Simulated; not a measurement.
# The cost of calculations on CH8BFN2

CH8BFN2 has 13 atoms, and is taken here as neutral and with spin multiplicity 1. A geometry optimisation at the PBE0-D4/def2-SVP level (110 basis functions) finished in 23 s, on 4 threads of an Arm Neoverse V1. Every run below took under a minute.

Neighbour distances at the start include: B–F 1.34 Å, B–N 1.40 Å, B–C 1.57 Å, N–H 1.01 to 1.03 Å. No bond of normal length joins CH5BFN and NH3, which come within 2.13 Å. Geometry optimisation, computed with an electronic-structure code. Settings: def2-SVP (110 functions). PBE0-D4 took 23 s on 4 threads of an Arm Neoverse V1. Result: energy −276.72609 hartree, dipole 2.84 D.

Neighbour distances at the start include: B–F 1.36 Å, B–N 1.41 Å, B–C 1.60 Å, N–H 1.02 to 1.04 Å. No bond of normal length joins CH5BFN and NH3, which come within 2.11 Å. Geometry optimisation, computed with an electronic-structure code. Settings: def2-SVP (110 functions). BLYP-D4 took 55 s on 4 threads of an Arm Neoverse V1. Result: energy −276.94104 hartree, dipole 1.73 D.

The PBE0-D4 run was launched with `dft run input.yaml --threads 4 --pin off --max-ram 5120MiB --backend cpu --events-out ev --progress --plain --runs-dir out`.

Each time is the wall time of a single run on a host shared with other jobs, which makes it rough. The program was a development build of December 2026, and later builds may differ in speed. Unless noted, its times include a search for a lower state from other starts. Results belong to these settings; their convergence is not shown here.
